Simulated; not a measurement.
Timings for LiSi2H4F: HF and r²SCAN

LiSi2H4F has 8 atoms, and is taken here as neutral and with spin multiplicity 1. A run at the r²SCAN-D4/def2-SVP level (79 basis functions) finished in 5.7 s, on 1 thread of an Intel Xeon at 2.5 GHz (Skylake/Cascade Lake). Every run below took under ten seconds.

Neighbour distances: Si–F 1.67 Å, Li–Si 2.45 Å, Li–F 1.86 Å, Si–H 1.45 to 1.48 Å. No bond of normal length joins LiSi2H3F and H, which come within 1.91 Å. Single points, computed with an electronic-structure code. Hardware for each run: 1 thread of an Intel Xeon at 2.5 GHz (Skylake/Cascade Lake).

Method     Basis                    Energy (hartree)  Wall time  Notes
r²SCAN-D4  def2-SVP (79 functions)  −688.31247        5.7 s      no search from other starts
HF         STO-3G (32 functions)    −678.81727        1.1 s

No ratio is drawn from the two times, since the runs differ in settings.

The r²SCAN-D4/def2-SVP run was launched with:
    dft run input.yaml --threads 1 --pin off --max-ram 2610MiB --events-out events.jsonl --progress --plain --runs-dir runs

Times are wall-clock times, each measured once on a host shared with other jobs, which makes it rough. The program was a development build of December 2026, and later builds may differ in speed. Unless noted, its times include a search for a lower state from other starts. The results hold for the settings shown, and need not be converged.
